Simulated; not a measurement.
# Timings for C5H6BF: HF and r²SCAN

C5H6BF (SMILES CB1C=CC=C1F) has 13 atoms, and is taken here as neutral and with spin multiplicity 1. A run at the r²SCAN-D4/def2-SVP level (128 basis functions) needed 2.6 s, on 2 threads of an Intel Xeon Platinum 8259CL (Cascade Lake). Every run below took under ten seconds.

Neighbour distances: C–F 1.35 Å, C–C 1.34 to 1.48 Å, B–C 1.56 to 1.59 Å, C–H 1.08 to 1.09 Å. Single points, computed with an electronic-structure code. Each run used 2 threads of an Intel Xeon Platinum 8259CL (Cascade Lake).

| Method | Basis | Energy (hartree) | HOMO–LUMO gap (eV) | Wall time | Notes |
| --- | --- | --- | --- | --- | --- |
| r²SCAN-D4 | def2-SVP (128 functions) | −318.36501 | 1.88 | 2.6 s | no search from other starts |
| HF | STO-3G (41 functions) | −312.87464 | – | 0.38 s |  |

No cost ratio is given, since the runs differ in settings.

The r²SCAN-D4/def2-SVP run was launched with `dft run input.yaml --threads 2 --pin off --max-ram 5220MiB --events-out events.jsonl --progress --plain --runs-dir runs`.

Each time is the wall time of a single run on a shared host, where other jobs can slow it. The times of the program are those of a development build of December 2026. Unless noted, its times include a search for a lower state from other starts. The results hold for the settings shown, and need not be converged.
